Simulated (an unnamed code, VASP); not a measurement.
B32N33: results and run times by method

The system is a supercell of composition B32N33 with a charge of −3 per cell. A run at the HSE06 level (65 atoms, 1×1×1 shifted k mesh) finished in 5.5 s in the unnamed code, on one NVIDIA GB200 GPU and 8 threads of an Arm Neoverse V2.

Cell: 65 atoms, edges of 7.212 Å, angles of 90°, 5.77 Å³ per atom. Single point with forces, populations and analysis of states, run with the unnamed code. Settings: plane waves to 420 eV with PAW; a 1×1×1 shifted k mesh; no spin polarisation; symmetry off. HSE06 took 5.5 s on one NVIDIA GB200 GPU and 8 threads of an Arm Neoverse V2. Result: gap 1.01 eV, largest force 0.235 eV/Å.

At one k point in this cell, the results of HSE06 may be off.

The cell is the same as above. Single point with forces and stress, computed with VASP 6.6.1. Settings: plane waves to 520 eV with PAW (B, N); a 1×1×1 shifted k mesh; no spin polarisation; symmetry off. PBEsol result: largest force 0.233 eV/Å.

The HSE06 run was launched with:
    dft run in.yaml --threads 8 --pin off --max-ram 118750MiB --runs-dir r --events-out ev --progress --plain --backend cuda --devices 0, --max-vram 170GiB

Each time is the wall time of a single run on a host shared with other jobs, which makes it rough. Other jobs may have used the GPU too. The times of the unnamed code are those of a development build of December 2026. Gaps lie between the cell's highest filled and lowest empty level on the k mesh. The 1×1×1 mesh is coarse, and a denser one would cost more. Results belong to these settings; their convergence is not shown here.
